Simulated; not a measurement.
# CH3CuGeSi at 2 levels of theory: results, times and hardware

CH3CuGeSi has 7 atoms, and is taken here as neutral and with spin multiplicity 1. A run at the r²SCAN-D4/def2-SVP level (110 basis functions) took 1.4 s, on 2 threads of an Intel Xeon 6975P-C (Granite Rapids).

Neighbour distances include: Cu–Ge 2.67 Å, Ge–C 2.04 Å, Cu–C 1.98 Å, Si–C 1.80 Å. Single points, run with an electronic-structure code. Each one ran with 2 threads of an Intel Xeon 6975P-C (Granite Rapids).

| Method | Basis | Energy (hartree) | HOMO–LUMO gap (eV) | Wall time | Notes |
| --- | --- | --- | --- | --- | --- |
| r²SCAN-D4 | def2-SVP (110 functions) | −4046.16361 | 1.93 | 1.4 s | no search from other starts |
| HF | STO-3G (53 functions) | −3996.68710 | – | 1.4 s |  |

No cost ratio is given, since the runs differ in settings.

The r²SCAN-D4/def2-SVP run was launched with `dft run input.yaml --threads 2 --pin off --max-ram 4350MiB --events-out events.jsonl --progress --plain --runs-dir runs`.

Each time is the wall time of a single run on a host shared with other jobs, which makes it rough. The program was a development build of December 2026, and later builds may differ in speed. Unless noted, its times include a search for a lower state from other starts. Results belong to these settings; their convergence is not shown here.
